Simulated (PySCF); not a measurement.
# C3N3O2Re: results and run times by method

C3N3O2Re has 9 atoms, and is taken here with a charge of −1 and with spin multiplicity 2. A run at the TPSSh level (144 basis functions) finished in 20 s in PySCF, on 4 threads of an Arm Neoverse V1, building on an earlier run.

Neighbour distances: Re–O 1.73 Å, Re–C 2.08 to 2.15 Å, C–N 1.18 Å. Single points with forces, computed with PySCF 2.14.0. Settings: Re def2-SVP with ECP60, O def2-SVP, C def2-SVP, N def2-SVP (144 functions); unrestricted; density fitting; started from an earlier run. Hardware for each run: 4 threads of an Arm Neoverse V1.

| Method | Energy (hartree) | Wall time |
| --- | --- | --- |
| BLYP | −507.05525 | 10 s |
| revPBE | −507.10293 | 9.0 s |
| TPSS | −507.20713 | 17 s |
| TPSSh | −507.11262 | 20 s |

No ratio to BLYP is drawn for TPSS or TPSSh, because of a start from an earlier run.

The TPSSh run was launched with `OMP_NUM_THREADS=4 python run.py`.

Each time is the wall time of a single run on a shared host, where other jobs can slow it. Results belong to these settings; their convergence is not shown here.
